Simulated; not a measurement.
CH4AlBO2 at 11 levels of theory: results, times and hardware

CH4AlBO2 has 9 atoms, and is taken here as neutral and with spin multiplicity 1. A run at the CCSD(T)/def2-TZVPP level (222 basis functions) took 1.8 min, on 2 threads of an Arm Neoverse V2. Every run below took under five minutes.

Neighbour distances include: Al–O 1.96 Å, Al–C 1.94 Å, C–O 1.25 to 1.33 Å, B–O 1.38 Å. Single points, run with an electronic-structure code. Hardware for each run: 2 threads of an Arm Neoverse V2.

Method      Basis                       Energy (hartree)  Correlation energy (hartree)  HOMO–LUMO gap (eV)  Dipole (D)  Wall time  Notes
LDA         def2-TZVPP (222 functions)  −455.56046        –                             3.58                –           1.4 s
BLYP-D4     def2-TZVPP (222 functions)  −458.31414        –                             3.78                –           2.6 s
B97M-V      def2-TZVPP (222 functions)  −458.25782        –                             4.47                –           12 s
r²SCAN-D4   def2-TZVPP (222 functions)  −458.20347        –                             4.29                1.09        6.0 s      also forces
HSE06-D4    def2-TZVPP (222 functions)  −457.96852        –                             5.43                –           3.3 s
PBE0-D4     def2-TZVPP (222 functions)  −457.98567        –                             6.22                –           3.0 s
r²SCAN0-D4  def2-TZVPP (222 functions)  −458.16801        –                             6.61                –           6.0 s
B2PLYP      def2-TZVPP (222 functions)  −458.07424        –                             –                   –           6.0 s      9 frozen orbitals
MP2         def2-QZVPP (418 functions)  −457.51154        −0.84782                      –                   –           22 s       9 frozen orbitals
RPA@PBE     def2-TZVPP (222 functions)  −457.87503        −1.29482                      –                   –           5.5 s      9 frozen orbitals
CCSD(T)     def2-TZVPP (222 functions)  −457.49790        −0.85160                      –                   –           1.8 min    9 frozen orbitals

At the same numerical settings on the same kind of machine, B2PLYP/def2-TZVPP took about 4.3 times as long as LDA/def2-TZVPP, RPA@PBE/def2-TZVPP about 3.9 times and CCSD(T)/def2-TZVPP about 76 times. No ratio to LDA/def2-TZVPP is drawn for r²SCAN-D4/def2-TZVPP or MP2/def2-QZVPP, since the runs differ in settings.

The CCSD(T)/def2-TZVPP run was launched with:
    dft run in.yaml --threads 2 --pin off --events-out ev --progress --plain --max-ram 4352MiB

Times are wall-clock times, each measured once on a shared host, where other jobs can slow it. The times of the program are those of a development build of December 2026. Unless noted, its times include a search for a lower state from other starts. Results belong to these settings; their convergence is not shown here.
